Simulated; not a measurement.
# The cost of calculations on MoSi

The system is a crystal of composition MoSi. A run at the HSE06 level (2 atoms, 6×6×6 k mesh) finished in 78 s, on 1 thread of an Arm Neoverse V2.

Cell: 2 atoms, space group F-43m, edges of 3.927 Å, angles of 60°, 21.41 Å³ per atom. Single points with forces and stress, run with an electronic-structure code.
- PBE (plane waves to 420 eV with PAW; 14×14×14 mesh; no spin polarisation; also fields on a grid): 7.0 s on 1 thread of an Arm Neoverse V1; no gap, pressure 0.0 GPa
- r²SCAN (plane waves to 500 eV with PAW; 14×14×14 mesh; no spin polarisation): 9.6 s on 1 thread of an Arm Neoverse V2; no gap, pressure −1.1 GPa
- HSE06 (plane waves to 420 eV with PAW; 6×6×6 mesh; spin-polarised; also populations and fields on a grid): 78 s on 1 thread of an Arm Neoverse V2; gap 0.25 eV, pressure 4.2 GPa, net moment 2.00 μB

No ratio to PBE is drawn for r²SCAN or HSE06, since the runs differ in hardware and settings.

The HSE06 run was launched with `dft run input.yaml --threads 1 --pin off --max-ram 2560MiB --backend cpu --events-out ev --progress --plain --runs-dir out`.

Times are wall-clock times, each measured once on a host shared with other jobs, which makes it rough. The program was a development build of December 2026, and later builds may differ in speed. Gaps are read on the k mesh, which can miss the band edges. Some runs may not have reached the lowest state. Results belong to these settings; their convergence is not shown here.
